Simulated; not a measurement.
Ca2Si: results and run times by method

The system is a crystal of composition Ca2Si. A relaxation of cell and atoms at the r²SCAN+rVV10 level (6 atoms, 6×6×4 k mesh) needed 4.0 min, on 2 threads of an Arm Neoverse V2. Every run below took under five minutes.

Starting cell: 6 atoms, space group C2/m, edges of 4.881, 4.881 and 8.771 Å, angles of 105.6°, 105.6° and 59.5°, 28.53 Å³ per atom. Relaxation of cell and atoms, computed with an electronic-structure code. Settings: plane waves to 500 eV with PAW; a 6×6×4 k mesh; no spin polarisation. r²SCAN+rVV10 took 4.0 min on 2 threads of an Arm Neoverse V2. Result: relaxed volume 30.09 Å³/atom, gap 0.12 eV.

Starting cell: 6 atoms, space group C2/m, edges of 4.604, 4.604 and 10.415 Å, angles of 103.5°, 103.5° and 60.1°, 30.72 Å³ per atom. Relaxation of cell and atoms, computed with an electronic-structure code. Settings: plane waves to 420 eV with PAW; a 6×6×2 k mesh; no spin polarisation. PBEsol took 49 s on 2 threads of an Arm Neoverse V2. Result: relaxed volume 28.53 Å³/atom, no gap.

The r²SCAN+rVV10 run was launched with:
    dft run input.yaml --threads 2 --pin off --max-ram 2211MiB --backend cpu --events-out ev --progress --plain --runs-dir out

Times are wall-clock times, each measured once on a shared host, where other jobs can slow it. The times of the program are those of a development build of December 2026. Gaps are read on the k mesh, which can miss the band edges. Results belong to these settings; their convergence is not shown here.
